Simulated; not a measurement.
# Timings for CH4BeGeSi: HF and r²SCAN

CH4BeGeSi has 8 atoms, and is taken here as neutral and with spin multiplicity 1. A run at the r²SCAN-D4/def2-SVP level (93 basis functions) took 1.4 s, on 2 threads of an Arm Neoverse V2. Every run below took under ten seconds.

Neighbour distances include: Ge–Si 2.34 Å, Ge–C 2.01 Å, Si–C 1.92 Å, Be–C 1.66 Å. Single points, run with an electronic-structure code. Hardware for each run: 2 threads of an Arm Neoverse V2.

| Method | Basis | Energy (hartree) | Wall time | Notes |
| --- | --- | --- | --- | --- |
| r²SCAN-D4 | def2-SVP (93 functions) | −2421.22189 | 1.4 s | no search from other starts |
| HF | STO-3G (41 functions) | −2391.44205 | 0.16 s |  |

No ratio is drawn from the two times, since the runs differ in settings.

The r²SCAN-D4/def2-SVP run was launched with `dft run input.yaml --threads 2 --pin off --max-ram 4350MiB --events-out events.jsonl --progress --plain --runs-dir runs`.

Times are wall-clock times, each measured once on a shared host, where other jobs can slow it. The program was a development build of December 2026, and later builds may differ in speed. Unless noted, its times include a search for a lower state from other starts. Results belong to these settings; their convergence is not shown here.
